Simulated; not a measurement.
# How long does CCSD(T) take for MgSiH?

MgSiH has 3 atoms, and is taken here as neutral and with spin multiplicity 6, which need not be its ground state. A run at the CCSD(T)/def2-QZVPP level (163 basis functions) needed 50 s, on 4 threads of an Arm Neoverse V1. Every run below took under five minutes.

Neighbour distances: Mg–Si 2.48 Å, Si–H 1.50 Å. Single points, computed with an electronic-structure code. Settings: def2-QZVPP (163 functions); unrestricted.

| Method | Energy (hartree) | Correlation energy (hartree) | Wall time | Hardware | Notes |
| --- | --- | --- | --- | --- | --- |
| BLYP | −489.87530 | – | 32 s | 1 thread, Arm Neoverse V1 |  |
| PBE | −489.60973 | – | 26 s | 1 thread, Arm Neoverse V1 |  |
| B97M-V | −489.75264 | – | 2.2 min | 1 thread, Arm Neoverse V1 |  |
| r²SCAN | −489.83454 | – | 62 s | 1 thread, Arm Neoverse V1 |  |
| HF | −488.89889 | – | 18 s | 1 thread, Arm Neoverse V1 |  |
| B3LYP | −489.90923 | – | 44 s | 1 thread, Arm Neoverse V1 |  |
| PBE0 | −489.65378 | – | 46 s | 1 thread, Arm Neoverse V1 |  |
| ωB97M-V | −489.81730 | – | 2.1 min | 1 thread, Arm Neoverse V1 |  |
| B2PLYP | −489.63041 | – | 40 s | 1 thread, Arm Neoverse V1 | 10 frozen orbitals |
| CCSD(T) | −489.00334 | −0.10444 | 50 s | 4 threads, Arm Neoverse V1 | 10 frozen orbitals |

No ratio to PBE is drawn for the higher levels, because of different hardware or searches for a lower state.

The CCSD(T) run was launched with `dft run in.yaml --threads 4 --pin off --events-out ev --progress --plain --max-ram 9574MiB`.

Each time is the wall time of a single run on a host shared with other jobs, which makes it rough. The program was a development build of December 2026, and later builds may differ in speed. Unless noted, its times include a search for a lower state from other starts. Results belong to these settings; their convergence is not shown here.
